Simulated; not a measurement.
# What PBE and CCSD(T) cost for C5H12I

C5H12I has 18 atoms, and is taken here with a charge of +1 and with spin multiplicity 1. A run at the CCSD(T)/def2-SVP level (147 basis functions) took 33 s, on 8 threads of an Arm Neoverse V2. Every run below took under a minute.

Neighbour distances: C–I 2.14 to 2.39 Å, C–C 1.50 to 1.51 Å, C–H 1.10 to 1.11 Å. Single points, computed with an electronic-structure code. Settings: core potential. Hardware for each run: 8 threads of an Arm Neoverse V2.

| Method | Basis | Energy (hartree) | Wall time | Notes |
| --- | --- | --- | --- | --- |
| LDA | def2-TZVPP | −492.94799 | 2.3 s | also forces |
| PBE-D4 | def2-TZVPP | −494.97745 | 3.4 s | also forces |
| B97M-V | def2-TZVPP | −495.25308 | 14 s | also forces |
| r²SCAN-D4 | def2-TZVPP | −495.25426 | 5.9 s | also forces |
| B3LYP-D4 | def2-TZVPP | −495.38828 | 7.1 s | also forces |
| PBE0-D4 | def2-TZVPP | −495.03569 | 6.9 s | also forces |
| ωB97M-V | def2-TZVPP | −495.11351 | 15 s | also forces |
| PBE-QIDH | def2-TZVPP | −494.84399 | 9.7 s |  |
| MP2 | def2-TZVPP | −494.17252 | 6.8 s |  |
| CCSD(T) | def2-SVP (147 functions) | −493.51514 | 33 s |  |

With matching settings and hardware, r²SCAN-D4/def2-TZVPP took about 1.7 times as long as PBE-D4/def2-TZVPP, and ωB97M-V/def2-TZVPP about 4.5 times. No ratio to PBE-D4/def2-TZVPP is drawn for PBE-QIDH/def2-TZVPP, MP2/def2-TZVPP or CCSD(T)/def2-SVP, since the runs differ in settings.

The CCSD(T)/def2-SVP run was launched with `dft run input.yaml --threads 8 --pin off --max-ram 18432MiB --backend cpu --events-out ev --progress --plain --runs-dir out`.

Each time is the wall time of a single run on a host shared with other jobs, which makes it rough. The program was a development build of December 2026, and later builds may differ in speed. Unless noted, its times include a search for a lower state from other starts. The results hold for the settings shown, and need not be converged.
